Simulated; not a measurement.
# Timings for C14H8N2: PBE and PBE0

C14H8N2 (SMILES c1cc2ncc3ccc4nccc(c2c1)c34) has 24 atoms, and is taken here as neutral and with spin multiplicity 3, which need not be its ground state. A run at the PBE0-D4/def2-SVP level (264 basis functions) needed 31 s, on 4 threads of an Arm Neoverse V1. Every run below took under a minute.

Neighbour distances: C–N 1.30 to 1.35 Å, C–C 1.35 to 1.52 Å, C–H 1.09 to 1.10 Å. Single points, computed with an electronic-structure code. Settings: def2-SVP (264 functions); unrestricted; no search from other starts. Each one ran with 4 threads of an Arm Neoverse V1.
- PBE-D4 (started from an earlier run): 41 s; energy −646.48684 hartree
- PBE0-D4: 31 s; energy −646.52032 hartree

No ratio is drawn from the two times, since the runs differ in settings.

The PBE0-D4 run was launched with `dft run in.yaml --threads 4 --pin off --events-out ev --progress --plain --max-ram 6963MiB`.

Each time is the wall time of a single run on a shared host, where other jobs can slow it. The program was a development build of December 2026, and later builds may differ in speed. The results hold for the settings shown, and need not be converged.
